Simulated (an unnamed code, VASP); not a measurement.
# Timings for TiIr2Zn: PBE and r²SCAN

The system is a crystal of composition TiIr2Zn. A relaxation of cell and atoms at the r²SCAN level (4 atoms, 14×14×14 k mesh) took 2.1 min in the unnamed code, on 1 thread of an Arm Neoverse V2.

Starting cell: 4 atoms, space group Fm-3m, edges of 4.333 Å, angles of 60°, 14.38 Å³ per atom. Relaxation of cell and atoms, run with the unnamed code. Settings: plane waves to 500 eV with PAW; a 14×14×14 k mesh; no spin polarisation. r²SCAN took 2.1 min on 1 thread of an Arm Neoverse V2. Result: relaxed volume 14.05 Å³/atom, no gap.

The cell is the same as at the start above. Single point, run with VASP 6.6.1. Settings: plane waves to 500 eV with PAW (Ir, Ti_sv, Zn); a 6×6×6 k mesh; no spin polarisation; PBE. Result: no gap, pressure 0.1 GPa.

The r²SCAN run was launched with `dft run input.yaml --threads 1 --pin off --max-ram 2560MiB --backend cpu --events-out ev --progress --plain --runs-dir out`.

Each time is the wall time of a single run on a host shared with other jobs, which makes it rough. The times of the unnamed code are those of a development build of December 2026. Results belong to these settings; their convergence is not shown here.
